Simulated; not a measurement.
# What PBE and RPA@PBE cost for Hf4Si2

Hf4Si2 has 6 atoms, and is taken here with a charge of +1 and with spin multiplicity 2. A run at the RPA@PBE/def2-TZVP level (234 basis functions) finished in 24 s, on 4 threads of an Arm Neoverse V2, building on an earlier run. Every run below took under five minutes.

Neighbour distances: Hf–Hf 2.67 to 3.33 Å, Hf–Si 2.51 to 2.62 Å. Single points, computed with an electronic-structure code. Settings: def2-TZVP (234 functions); unrestricted; no search from other starts; core potential; started from an earlier run. Each run used 4 threads of an Arm Neoverse V2.

| Method | Energy (hartree) | Correlation energy (hartree) | Wall time | Notes |
| --- | --- | --- | --- | --- |
| PBE-D4 | −770.45049 | – | 19 s | also forces |
| r²SCAN-D4 | −770.63498 | – | 81 s |  |
| B3LYP-D4 | −770.69055 | – | 51 s |  |
| PBE0-D4 | −770.31288 | – | 57 s |  |
| r²SCANh-D4 | −770.55040 | – | 94 s |  |
| PBE-QIDH | −769.73227 | – | 67 s | 10 frozen orbitals |
| MP2 | −768.56270 | −1.31830 | 28 s | 10 frozen orbitals |
| RPA@PBE | −769.15966 | −2.10940 | 24 s | 10 frozen orbitals |

No ratio to PBE-D4 is drawn for the higher levels, since the runs differ in settings. ⟨S²⟩ of the unrestricted determinant reaches 3.75, against 0.75 for a pure spin state.

The RPA@PBE run was launched with `dft run in.yaml --threads 4 --pin off --events-out ev --progress --plain --max-ram 4787MiB`.

Each time is the wall time of a single run on a host shared with other jobs, which makes it rough. The times of the program are those of a development build of December 2026. The results hold for the settings shown, and need not be converged.
